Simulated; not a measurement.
# Timings for C3H8BNSi: r²SCAN, CCSD(T) and more

C3H8BNSi (SMILES BC[SiH2]CC#N) has 14 atoms, and is taken here as neutral and with spin multiplicity 1. A run at the CCSD(T)/def2-SVP level (128 basis functions) finished in 26 s, on 2 threads of an AMD EPYC 7R43 (Zen 3). Every run below took under a minute.

Neighbour distances include: Si–C 1.89 to 1.91 Å, C–N 1.16 Å, C–C 1.45 Å, B–C 1.54 Å. Single points, run with an electronic-structure code. Hardware for each run: 2 threads of an AMD EPYC 7R43 (Zen 3).
- MP2 (def2-TZVPP, 309 functions; 10 frozen orbitals): 14 s; energy −487.31292 hartree, correlation energy −0.90985 hartree
- CCSD(T) (def2-SVP, 128 functions; 10 frozen orbitals): 26 s; energy −486.91305 hartree, correlation energy −0.83534 hartree

No cost ratio is given, since the runs differ in settings.

Another geometry was used too. Neighbour distances include: Si–C 1.91 to 1.92 Å, C–N 1.14 Å, C–C 1.43 Å, B–C 1.55 Å. Single point, computed with an electronic-structure code. Settings: def2-SVP (128 functions); no search from other starts. r²SCAN-D4 took 3.3 s on 2 threads of an AMD EPYC 7R43 (Zen 3). Result: energy −487.80700 hartree, HOMO–LUMO gap 5.56 eV.

The CCSD(T)/def2-SVP run was launched with `dft run input.yaml --threads 2 --pin off --max-ram 5220MiB --events-out events.jsonl --progress --plain --runs-dir runs`.

Times are wall-clock times, each measured once on a host shared with other jobs, which makes it rough. The program was a development build of December 2026, and later builds may differ in speed. Unless noted, its times include a search for a lower state from other starts. The results hold for the settings shown, and need not be converged.
